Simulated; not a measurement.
# What PBE and PBE0 cost for Sn4O4

Sn4O4 has 8 atoms, and is taken here with a charge of +1 and with spin multiplicity 2. A run at the PBE0-D4/def2-SVP level (160 basis functions) needed 19 s, on 4 threads of an Arm Neoverse V1.

Neighbour distances: Sn–Sn 3.30 Å, Sn–O 2.18 Å. Single points, computed with an electronic-structure code. Settings: def2-SVP (160 functions); unrestricted; no search from other starts; core potential. Each one ran with 4 threads of an Arm Neoverse V1.
- PBE-D4 (started from an earlier run): 7.5 s; energy −1157.58890 hartree
- PBE0-D4: 19 s; energy −1157.56629 hartree
- r²SCANh-D4 (started from an earlier run): 20 s; energy −1157.96687 hartree

No ratio to PBE-D4 is drawn for PBE0-D4 or r²SCANh-D4, because of different settings or a start from an earlier run.

The PBE0-D4 run was launched with `dft run in.yaml --threads 4 --pin off --events-out ev --progress --plain --max-ram 4787MiB`.

Times are wall-clock times, each measured once on a host shared with other jobs, which makes it rough. The times of the program are those of a development build of December 2026. Results belong to these settings; their convergence is not shown here.
